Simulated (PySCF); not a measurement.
# C3H11AsSi2 at 2 levels of theory: results, times and hardware

C3H11AsSi2 (SMILES C=CC[As]([SiH3])[SiH3]) has 17 atoms, and is taken here as neutral and with spin multiplicity 1. An NMR calculation at the PBE0/pcSseg-1 level (195 basis functions) took 50 s in PySCF, on 1 thread of an Intel Xeon Platinum 8259CL (Cascade Lake). Every run below took under five minutes.

Neighbour distances include: Si–As 2.32 Å, C–As 2.01 Å, C–C 1.32 to 1.48 Å, Si–H 1.47 Å. NMR calculations, run with PySCF 2.14.0 (with in-house routines). Settings: density fitting. Hardware for each run: 1 thread of an Intel Xeon Platinum 8259CL (Cascade Lake).

| Method | Basis | Mean C shielding (ppm) | Mean H shielding (ppm) | HOMO–LUMO gap (eV) | Wall time | Notes |
| --- | --- | --- | --- | --- | --- | --- |
| LC-ωPBE | def2-SVP (165 functions) | 106.6 | 27.82 | 11.46 | 61 s |  |
| PBE0 | pcSseg-1 (195 functions) | 87.1 | 27.52 | 6.65 | 50 s | also field gradients |

No ratio is drawn from the two times, since the runs differ in settings.

Each time is the wall time of a single run on a host shared with other jobs, which makes it rough. The results hold for the settings shown, and need not be converged.
